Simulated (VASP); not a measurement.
# Timings for Mg2ZnTeS2: PBE and r²SCAN

The system is a crystal of composition Mg2ZnTeS2. A run at the r²SCAN level (12 atoms, 4×4×4 k mesh) needed 6.9 min in VASP, with 4 MPI ranks on an Intel Xeon Platinum 8488C (Sapphire Rapids).

Cell: 12 atoms, space group Cmc2_1, edges of 7.138, 7.138 and 6.802 Å, angles of 90°, 90° and 60.7°, 25.18 Å³ per atom. Single points with forces and stress, run with VASP 6.6.1. Settings: plane waves to 520 eV with PAW (Mg, S, Te, Zn); no spin polarisation.
- PBE (3×3×3 mesh): 63 s with 1 MPI rank on an Intel Xeon Platinum 8488C (Sapphire Rapids); gap 2.43 eV, pressure 0.0 GPa, largest force 0.006 eV/Å
- r²SCAN (4×4×4 mesh): 6.9 min with 4 MPI ranks on an Intel Xeon Platinum 8488C (Sapphire Rapids); gap 3.04 eV, pressure −1.3 GPa, largest force 0.049 eV/Å

No cost ratio is given, since the runs differ in hardware and settings.

The r²SCAN run was launched with `mpirun -np 4 vasp_std > vasp.out`.

Each time is the wall time of a single run on a host shared with other jobs, which makes it rough. Gaps are read on the k mesh, which can miss the band edges. Results belong to these settings; their convergence is not shown here.
